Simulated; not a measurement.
# SiAsH at 12 levels of theory: results, times and hardware

SiAsH has 3 atoms, and is taken here with a charge of +1 and with spin multiplicity 4, which need not be its ground state. A run at the CCSDT(Q)/cc-pVDZ level (50 basis functions) took 20 s, on 1 thread of an Intel Xeon Platinum 8259CL (Cascade Lake). Every run below took under a minute.

Neighbour distances: Si–As 2.38 Å, As–H 1.53 Å. Single points, run with an electronic-structure code.

| Method | Basis | Energy (hartree) | Correlation energy (hartree) | Wall time | Hardware | Notes |
| --- | --- | --- | --- | --- | --- | --- |
| BLYP | cc-pVDZ (50 functions) | −2525.57606 | – | 2.8 s | 1 thread, Intel Xeon Platinum 8259CL (Cascade Lake) | unrestricted |
| PBE | cc-pVDZ (50 functions) | −2525.03740 | – | 2.8 s | 1 thread, Intel Xeon Platinum 8259CL (Cascade Lake) | unrestricted |
| B97M-V | cc-pVDZ (50 functions) | −2525.02720 | – | 11 s | 1 thread, Intel Xeon Platinum 8259CL (Cascade Lake) | unrestricted |
| r²SCAN | cc-pVDZ (50 functions) | −2525.47888 | – | 6.5 s | 1 thread, Intel Xeon Platinum 8259CL (Cascade Lake) | unrestricted |
| HF | cc-pVDZ (50 functions) | −2523.32991 | – | 3.1 s | 1 thread, Intel Xeon Platinum 8259CL (Cascade Lake) | unrestricted |
| B3LYP | cc-pVDZ (50 functions) | −2525.58004 | – | 2.6 s | 1 thread, Intel Xeon Platinum 8259CL (Cascade Lake) | unrestricted |
| PBE0 | cc-pVDZ (50 functions) | −2525.12652 | – | 2.6 s | 1 thread, Intel Xeon Platinum 8259CL (Cascade Lake) | unrestricted |
| ωB97M-V | cc-pVDZ (50 functions) | −2525.37415 | – | 11 s | 1 thread, Intel Xeon Platinum 8259CL (Cascade Lake) | unrestricted |
| B2PLYP | cc-pVDZ (50 functions) | −2524.97632 | – | 4.2 s | 1 thread, Intel Xeon Platinum 8259CL (Cascade Lake) | 19 frozen orbitals; unrestricted |
| RPA@PBE | cc-pVDZ (50 functions) | −2523.58060 | −0.27800 | 4.5 s | 1 thread, Intel Xeon Platinum 8259CL (Cascade Lake) | 19 frozen orbitals; unrestricted |
| CCSD(T) | cc-pVDZ (50 functions) | −2523.49807 | −0.16816 | 9.5 s | 1 thread, Intel Xeon Platinum 8259CL (Cascade Lake) | 19 frozen orbitals; unrestricted |
| CCSD(T) | def2-TZVPP (104 functions) | −2523.56851 | −0.21292 | 15 s | 1 × NVIDIA H100 + 2 threads, AMD EPYC 7R13 (Zen 3) | 19 frozen orbitals; restricted open-shell |
| CCSDT(Q) | cc-pVDZ (50 functions) | −2523.49988 | −0.16997 | 20 s | 1 thread, Intel Xeon Platinum 8259CL (Cascade Lake) | 19 frozen orbitals; unrestricted |

No ratio to PBE/cc-pVDZ is drawn for the higher levels, because of different hardware or settings or searches for a lower state. CCSDT(Q)/cc-pVDZ lies 1.81 millihartree below CCSD(T)/cc-pVDZ. A busy host probably lengthened the run of CCSD(T)/def2-TZVPP.

The CCSDT(Q)/cc-pVDZ run was launched with `dft run in.yaml --threads 1 --pin off --events-out ev --progress --plain --max-ram 2393MiB`.

Times are wall-clock times, each measured once on a shared host, where other jobs can slow it. Other jobs may have used the GPU too. The program was a development build of December 2026, and later builds may differ in speed. Unless noted, its times include a search for a lower state from other starts. Results belong to these settings; their convergence is not shown here.
